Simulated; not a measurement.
# SnSiH3F3: results and run times by method

SnSiH3F3 (SMILES F[SiH2][SnH]([F])[F]) has 8 atoms, and is taken here as neutral and with spin multiplicity 1. A run at the CCSD(T)/def2-SVP level (101 basis functions) needed 17 s, on 2 threads of an Intel Xeon Platinum 8375C (Ice Lake). Every run below took under a minute.

Neighbour distances include: Sn–Si 2.58 Å, Sn–F 1.94 Å, Si–F 1.62 Å, Sn–H 1.71 Å. Single points, computed with an electronic-structure code. Settings: core potential. Each run used 2 threads of an Intel Xeon Platinum 8375C (Ice Lake).

| Method | Basis | Energy (hartree) | Correlation energy (hartree) | Wall time | Notes |
| --- | --- | --- | --- | --- | --- |
| MP2 | def2-TZVPP (227 functions) | −803.80885 | −1.19301 | 8.7 s | 12 frozen orbitals |
| CCSD(T) | def2-SVP (101 functions) | −802.91218 | −0.80821 | 17 s | 12 frozen orbitals |

No ratio is drawn from the two times, since the runs differ in settings.

Another geometry was used too. Neighbour distances include: Sn–Si 2.59 Å, Sn–F 2.00 Å, Si–F 1.59 Å, Sn–H 1.77 Å. Single point, computed with an electronic-structure code. Settings: def2-SVP (101 functions); no search from other starts; core potential. r²SCAN-D4 took 1.8 s on 2 threads of an Intel Xeon Platinum 8375C (Ice Lake). Result: energy −804.80664 hartree, HOMO–LUMO gap 5.16 eV.

The CCSD(T)/def2-SVP run was launched with `dft run input.yaml --threads 2 --pin off --max-ram 4350MiB --events-out events.jsonl --progress --plain --runs-dir runs`.

Each time is the wall time of a single run on a host shared with other jobs, which makes it rough. The times of the program are those of a development build of December 2026. Unless noted, its times include a search for a lower state from other starts. Results belong to these settings; their convergence is not shown here.
